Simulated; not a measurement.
The cost of calculations on BSiHCl

BSiHCl has 4 atoms, and is taken here with a charge of +1 and with spin multiplicity 3, which need not be its ground state. A run at the CCSDT(Q)/cc-pVDZ level (55 basis functions) needed 99 s, on 1 thread of an Intel Xeon Platinum 8259CL (Cascade Lake).

Neighbour distances: Si–Cl 2.04 Å, B–Si 2.01 Å, Si–H 1.49 Å. Single points, computed with an electronic-structure code.

Method    Basis                    Energy (hartree)  Correlation energy (hartree)  Wall time  Hardware                                             Notes
LDA       cc-pVDZ (55 functions)   −771.74988        –                             1.9 s      1 thread, Intel Xeon Platinum 8259CL (Cascade Lake)  unrestricted
PBE       cc-pVDZ (55 functions)   −774.32474        –                             3.8 s      1 thread, Intel Xeon Platinum 8259CL (Cascade Lake)  unrestricted
B97M-V    cc-pVDZ (55 functions)   −774.52450        –                             14 s       1 thread, Intel Xeon Platinum 8259CL (Cascade Lake)  unrestricted
r²SCAN    cc-pVDZ (55 functions)   −774.63317        –                             8.0 s      1 thread, Intel Xeon Platinum 8259CL (Cascade Lake)  unrestricted; also forces
HF        cc-pVDZ (55 functions)   −773.32126        –                             2.2 s      1 thread, Intel Xeon Platinum 8259CL (Cascade Lake)  unrestricted
B3LYP     cc-pVDZ (55 functions)   −774.73624        –                             2.6 s      1 thread, Intel Xeon Platinum 8259CL (Cascade Lake)  unrestricted
PBE0      cc-pVDZ (55 functions)   −774.39350        –                             3.2 s      1 thread, Intel Xeon Platinum 8259CL (Cascade Lake)  unrestricted; also forces
ωB97M-V   cc-pVDZ (55 functions)   −774.64418        –                             11 s       1 thread, Intel Xeon Platinum 8259CL (Cascade Lake)  unrestricted; also forces
B2PLYP    cc-pVDZ (55 functions)   −774.40087        –                             3.7 s      1 thread, Intel Xeon Platinum 8259CL (Cascade Lake)  11 frozen orbitals; unrestricted
MP2       cc-pVDZ (55 functions)   −773.55986        −0.24030                      3.3 s      1 thread, Intel Xeon Platinum 8259CL (Cascade Lake)  11 frozen orbitals; restricted open-shell
RPA@PBE   cc-pVDZ (55 functions)   −773.75022        −0.46129                      5.5 s      1 thread, Intel Xeon Platinum 8259CL (Cascade Lake)  11 frozen orbitals; unrestricted
CCSD(T)   cc-pVDZ (55 functions)   −773.60741        −0.28615                      9.0 s      1 thread, Intel Xeon Platinum 8259CL (Cascade Lake)  11 frozen orbitals; unrestricted; no search from other starts; also forces
CCSD(T)   cc-pVTZ (112 functions)  −773.73030        −0.37337                      17 s       1 × NVIDIA H100 + 2 threads, AMD EPYC 7R13 (Zen 3)   11 frozen orbitals; restricted open-shell
CCSDT     STO-3G (24 functions)    −764.88352        −0.08647                      3.9 s      1 thread, Intel Xeon Platinum 8259CL (Cascade Lake)  11 frozen orbitals; unrestricted
CCSDT(Q)  cc-pVDZ (55 functions)   −773.60992        −0.28866                      99 s       1 thread, Intel Xeon Platinum 8259CL (Cascade Lake)  11 frozen orbitals; unrestricted

No ratio to PBE/cc-pVDZ is drawn for the higher levels, because of different hardware or settings or searches for a lower state.

The CCSDT(Q)/cc-pVDZ run was launched with:
    dft run in.yaml --threads 1 --pin off --events-out ev --progress --plain --max-ram 2393MiB

Each time is the wall time of a single run on a host shared with other jobs, which makes it rough. Other jobs may have used the GPU too. The times of the program are those of a development build of December 2026. Unless noted, its times include a search for a lower state from other starts. The results hold for the settings shown, and need not be converged.
